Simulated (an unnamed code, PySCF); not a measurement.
# C6H4O3 at 3 levels of theory: results, times and hardware

C6H4O3 (SMILES CC#Cc1coc(=O)o1) has 13 atoms, and is taken here as neutral and with spin multiplicity 1. A TDDFT calculation at the PBE0/def2-SVPD level (221 basis functions) finished in PySCF.

Neighbour distances: C–O 1.19 to 1.38 Å, C–C 1.20 to 1.44 Å, C–H 1.07 to 1.09 Å. Single points, run with the unnamed code. Hardware for each run: 4 threads of an Arm Neoverse V1.

| Method | Basis | Energy (hartree) | Wall time | Notes |
| --- | --- | --- | --- | --- |
| r²SCAN-D4 | def2-SVP (146 functions) | −456.06549 | 1.9 s | no search from other starts |
| HF | STO-3G (49 functions) | −448.19661 | 0.24 s |  |

No cost ratio is given, since the runs differ in settings.

Neighbour distances: C–O 1.19 to 1.38 Å, C–C 1.20 to 1.44 Å, C–H 1.07 to 1.09 Å. TDDFT calculation with polarisability, run with PySCF 2.14.0 (with in-house routines). Settings: def2-SVPD (221 functions); density fitting; PBE0 (6 singlets and 2 triplets). Result: lowest singlet excitation 5.32 eV, HOMO–LUMO gap 5.80 eV.

The r²SCAN-D4/def2-SVP run was launched with `dft run input.yaml --threads 4 --pin off --max-ram 7830MiB --events-out events.jsonl --progress --plain --runs-dir runs`.

Times are wall-clock times, each measured once on a host shared with other jobs, which makes it rough. The unnamed code was a development build of December 2026, and later builds may differ in speed. Unless noted, its times include a search for a lower state from other starts. Results belong to these settings; their convergence is not shown here.
